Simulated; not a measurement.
How long does r²SCAN take for Pt3O4?

The system is a crystal of composition Pt3O4. A relaxation of cell and atoms at the r²SCAN level (14 atoms, 6×6×6 k mesh) took 3.6 min, on 1 thread of an Arm Neoverse V1.

Starting cell: 14 atoms, space group Pm-3n, edges of 5.646 Å, angles of 90°, 12.85 Å³ per atom. Relaxations of cell and atoms, computed with an electronic-structure code. Settings: a 6×6×6 k mesh; no spin polarisation. Each one ran with 1 thread of an Arm Neoverse V1.

Method  Basis        Relaxed volume (Å³/atom)  Gap (eV)  Wall time
PBE     PAW, 420 eV  12.83                     none      64 s
r²SCAN  PAW, 500 eV  12.50                     none      3.6 min

No cost ratio is given, since the runs differ in settings.

The r²SCAN run was launched with:
    dft run input.yaml --threads 1 --pin off --max-ram 2560MiB --backend cpu --events-out ev --progress --plain --runs-dir out

Each time is the wall time of a single run on a shared host, where other jobs can slow it. The program was a development build of December 2026, and later builds may differ in speed. The results hold for the settings shown, and need not be converged.
